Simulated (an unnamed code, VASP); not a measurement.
# Timings for InSi15C15: PBE, PBE0 and more

The system is a supercell of composition InSi15C15. A run at the PBE0 level (31 atoms, 1×1×1 k mesh) finished in 8.2 min in VASP, on one NVIDIA H100 GPU and 1 MPI rank on an AMD EPYC 7R13 (Zen 3).

Cell: 31 atoms, edges of 7.586 Å, angles of 109.5°, 10.84 Å³ per atom. Single points with forces, stress and populations, computed with VASP 6.6.1. Settings: plane waves to 520 eV with PAW (C, In_d, Si); a 1×1×1 k mesh; spin-polarised; total moment held.

| Method | Pressure (GPa) | Largest force (eV/Å) | Net moment (μB) | Wall time | Hardware | Notes |
| --- | --- | --- | --- | --- | --- | --- |
| PBE | 4.2 | 0.018 | 1.00 | 80 s | 1 MPI rank, AMD EPYC (Zen 5) |  |
| PBE0 | −1.3 | 0.286 | 1.00 | 8.2 min | 1 × NVIDIA H100 + 1 MPI rank, AMD EPYC 7R13 (Zen 3) | PRECFOCK = Fast |

No cost ratio is given, since the runs differ in hardware and settings. The time of PBE0 includes a first step with PBE, which took 97 s. A busy host probably lengthened the run of PBE0.

Another structure of this composition: 31 atoms, edges of 6.188, 6.188 and 10.129 Å, angles of 90°, 90° and 120°, 10.83 Å³ per atom. Single points with forces, run with the unnamed code. Settings: a 1×1×1 shifted k mesh; spin-polarised; total moment held. Each one ran with one NVIDIA H100 GPU and 2 threads of an AMD EPYC 7R13 (Zen 3).

| Method | Basis | Gap (eV) | Largest force (eV/Å) | Net moment (μB) |
| --- | --- | --- | --- | --- |
| LDA | PAW (an earlier set), 420 eV | 0.41 | 0.245 | 1.00 |
| r²SCAN | PAW (an earlier set), 500 eV | 1.03 | 0.151 | 1.00 |

Each step of the PBE0 run was launched with `mpirun -np 1 vasp_gam > vasp.out`.

Each time is the wall time of a single run on a host shared with other jobs, which makes it rough. Other jobs may have used the GPU too. The unnamed code was a development build of December 2026. Gaps lie between the cell's highest filled and lowest empty level on the k mesh. The 1×1×1 mesh is coarse, and a denser one would cost more. Results belong to these settings; their convergence is not shown here.
